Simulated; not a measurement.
What HF and r²SCAN cost for C3H5Cl3Si

C3H5Cl3Si (SMILES C=C(Cl)C[SiH](Cl)Cl) has 12 atoms, and is taken here as neutral and with spin multiplicity 1. A run at the r²SCAN-D4/def2-SVP level (139 basis functions) finished in 5.1 s, on 2 threads of an Arm Neoverse V1. Every run below took under ten seconds.

Neighbour distances include: Si–Cl 2.01 to 2.02 Å, C–Cl 1.74 Å, Si–C 1.92 Å, C–C 1.32 to 1.49 Å. Single points, computed with an electronic-structure code. Each run used 2 threads of an Arm Neoverse V1.

Method     Basis                     Energy (hartree)  HOMO–LUMO gap (eV)  Wall time  Notes
r²SCAN-D4  def2-SVP (139 functions)  −1786.72102       5.41                5.1 s      no search from other starts
HF         STO-3G (56 functions)     −1764.55954       –                   0.47 s

No cost ratio is given, since the runs differ in settings.

The r²SCAN-D4/def2-SVP run was launched with:
    dft run input.yaml --threads 2 --pin off --max-ram 6090MiB --events-out events.jsonl --progress --plain --runs-dir runs

Times are wall-clock times, each measured once on a shared host, where other jobs can slow it. The times of the program are those of a development build of December 2026. Unless noted, its times include a search for a lower state from other starts. Results belong to these settings; their convergence is not shown here.
